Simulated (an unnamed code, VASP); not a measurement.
CeAu at 3 levels of theory: results, times and hardware

The system is a crystal of composition CeAu.

Cell: 2 atoms, space group Pm-3m, edges of 3.765 Å, angles of 90°, 26.68 Å³ per atom. Single points with populations, run with VASP 6.6.1. Settings: plane waves to 500 eV with PAW (Au, Ce); an 8×8×8 k mesh; spin-polarised.

Method    Gap (eV)  Pressure (GPa)  Net moment (μB)  Wall time  Hardware                                          Notes
PBE+U     none      −5.8            0.31             2.9 min    1 MPI rank, Intel Xeon Platinum 8375C (Ice Lake)  U = 5 eV on Ce; also fields on a grid
revPBE+U  none      −2.0            1.16             7.8 min    1 MPI rank, AMD EPYC 7R13 (Zen 3)                 U = 1 eV on Au; symmetry off

No cost ratio is given, since the runs differ in hardware and settings.

Another cell: 2 atoms, space group Pm-3m, edges of 3.621 Å, angles of 90°, 23.74 Å³ per atom. Single point with forces, stress and fields on a grid, computed with the unnamed code. Settings: plane waves to 500 eV with PAW; a 5×5×5 k mesh; no spin polarisation; r²SCAN. Result: no gap, pressure 3.2 GPa.

The r²SCAN run was launched with:
    dft run input.yaml --threads 1 --pin off --max-ram 2560MiB --backend cpu --events-out ev --progress --plain --runs-dir out

Times are wall-clock times, each measured once on a host shared with other jobs, which makes it rough. The unnamed code was a development build of December 2026. Some runs may not have reached the lowest state. Results belong to these settings; their convergence is not shown here.
